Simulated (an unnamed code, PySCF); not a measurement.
Si2H3Cl3: results and run times by method

Si2H3Cl3 (SMILES Cl[SiH2][SiH](Cl)Cl) has 8 atoms, and is taken here as neutral and with spin multiplicity 1. A run at the CCSD(T)/def2-TZVPP level (252 basis functions) finished in 55 s in the unnamed code, on 4 threads of an Intel Xeon Platinum 8581C (Emerald Rapids).

Neighbour distances: Si–Cl 2.05 to 2.06 Å, Si–Si 2.34 Å, Si–H 1.48 Å. Single points, computed with the unnamed code. Each one ran with 4 threads of an Intel Xeon Platinum 8581C (Emerald Rapids).

Method     Basis                       Energy (hartree)  Correlation energy (hartree)  HOMO–LUMO gap (eV)  Dipole (D)  Wall time  Notes
LDA        def2-TZVPP (252 functions)  −1954.80704       –                             4.93                –           0.90 s
revPBE-D4  def2-TZVPP (252 functions)  −1961.24999       –                             5.18                –           1.2 s
B97M-V     def2-TZVPP (252 functions)  −1961.10038       –                             5.68                –           4.9 s
r²SCAN-D4  def2-TZVPP (252 functions)  −1961.46430       –                             5.67                0.97        2.8 s      also forces
HSE06-D4   def2-TZVPP (252 functions)  −1960.87917       –                             6.39                –           2.8 s
PBE0-D4    def2-TZVPP (252 functions)  −1960.91589       –                             7.16                –           2.5 s
ωB97X-V    def2-TZVPP (252 functions)  −1961.30923       –                             11.52               –           4.9 s
PBE-QIDH   def2-TZVPP (252 functions)  −1960.48851       –                             –                   –           3.6 s      25 frozen orbitals
MP2        def2-QZVPP (440 functions)  −1959.26794       −0.88055                      –                   –           12 s       25 frozen orbitals
RPA@PBE    def2-TZVPP (252 functions)  −1959.63598       −1.37442                      –                   –           2.7 s      25 frozen orbitals
CCSD(T)    def2-TZVPP (252 functions)  −1959.24252       −0.91135                      –                   –           55 s       25 frozen orbitals

On like hardware and at like settings, PBE-QIDH/def2-TZVPP took about 2.8 times as long as revPBE-D4/def2-TZVPP, RPA@PBE/def2-TZVPP about 2.2 times and CCSD(T)/def2-TZVPP about 44 times. No ratio to revPBE-D4/def2-TZVPP is drawn for r²SCAN-D4/def2-TZVPP or MP2/def2-QZVPP, since the runs differ in settings.

Neighbour distances: Si–Cl 2.05 to 2.06 Å, Si–Si 2.34 Å, Si–H 1.48 Å. Single points, computed with PySCF 2.14.0. Each one ran with 1 thread of an Intel Xeon at 2.5 GHz (Skylake/Cascade Lake).

Method   Basis                     Energy (hartree)  Correlation energy (hartree)  HOMO–LUMO gap (eV)  Dipole (D)  Notes
r²SCAN   cc-pVDZ (105 functions)   −1961.39647       –                             5.77                1.13        also forces
HF       def2-SVP (105 functions)  −1957.64304       –                             13.73               1.30        also forces
PBE0     def2-SVP (105 functions)  −1960.21848       –                             7.30                1.08        also forces
CCSD(T)  def2-SVP (105 functions)  −1958.30445       −0.66140                      –                   –           25 frozen orbitals

No ratio to r²SCAN/cc-pVDZ is drawn for PBE0/def2-SVP or CCSD(T)/def2-SVP, since the runs differ in settings.

The CCSD(T)/def2-TZVPP run was launched with:
    dft run in.yaml --threads 4 --pin off --events-out ev --progress --plain --max-ram 10444MiB

Each time is the wall time of a single run on a shared host, where other jobs can slow it. The unnamed code was a development build of December 2026, and later builds may differ in speed. Unless noted, its times include a search for a lower state from other starts. The results hold for the settings shown, and need not be converged.
